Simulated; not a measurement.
# How long does B3LYP take for CH3AlS?

CH3AlS (SMILES [AlH2][CH]=S) has 6 atoms, and is taken here as neutral and with spin multiplicity 1. A geometry optimisation at the B3LYP-D4/def2-mTZVP level (72 basis functions) finished in 84 s, on 1 thread of an Arm Neoverse N1.

Neighbour distances at the start: C–S 1.43 Å, Al–C 1.92 Å, Al–H 1.55 to 1.63 Å, C–H 1.09 Å. Geometry optimisations, computed with an electronic-structure code.

| Method | Basis | Energy (hartree) | Dipole (D) | Wall time | Hardware |
| --- | --- | --- | --- | --- | --- |
| PBE-D4 | def2-SVP (65 functions) | −679.89408 | 1.63 | 23 s | 2 threads, Arm Neoverse N1 |
| B3LYP-D4 | def2-mTZVP (72 functions) | −680.55258 | 1.48 | 84 s | 1 thread, Arm Neoverse N1 |

No ratio is drawn from the two times, since the runs differ in hardware and settings.

The B3LYP-D4/def2-mTZVP run was launched with `dft run input.yaml --threads 1 --pin off --max-ram 2048MiB --backend cpu --events-out ev --progress --plain --runs-dir out`.

Each time is the wall time of a single run on a shared host, where other jobs can slow it. The program was a development build of December 2026, and later builds may differ in speed. Unless noted, its times include a search for a lower state from other starts. Results belong to these settings; their convergence is not shown here.
